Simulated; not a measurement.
# ZnIn3: results and run times by method

The system is a crystal of composition ZnIn3. A relaxation of cell and atoms at the r²SCAN level (4 atoms, 10×10×10 k mesh) finished in 91 s, on 1 thread of an Arm Neoverse V1. Every run below took under five minutes.

Starting cell: 4 atoms, space group Pm-3m, edges of 4.608 Å, angles of 90°, 24.46 Å³ per atom. Relaxations of cell and atoms, run with an electronic-structure code. Settings: a 10×10×10 k mesh; no spin polarisation.

| Method | Basis | Relaxed volume (Å³/atom) | Gap (eV) | Wall time | Hardware |
| --- | --- | --- | --- | --- | --- |
| PBE | PAW, 420 eV | 24.58 | none | 15 s | 1 thread, Intel Xeon 6975P-C (Granite Rapids) |
| r²SCAN | PAW, 500 eV | 23.27 | none | 91 s | 1 thread, Arm Neoverse V1 |

No ratio is drawn from the two times, since the runs differ in hardware and settings.

The r²SCAN run was launched with `dft run input.yaml --threads 1 --pin off --max-ram 3072MiB --backend cpu --events-out ev --progress --plain --runs-dir out`.

Each time is the wall time of a single run on a host shared with other jobs, which makes it rough. The program was a development build of December 2026, and later builds may differ in speed. Results belong to these settings; their convergence is not shown here.
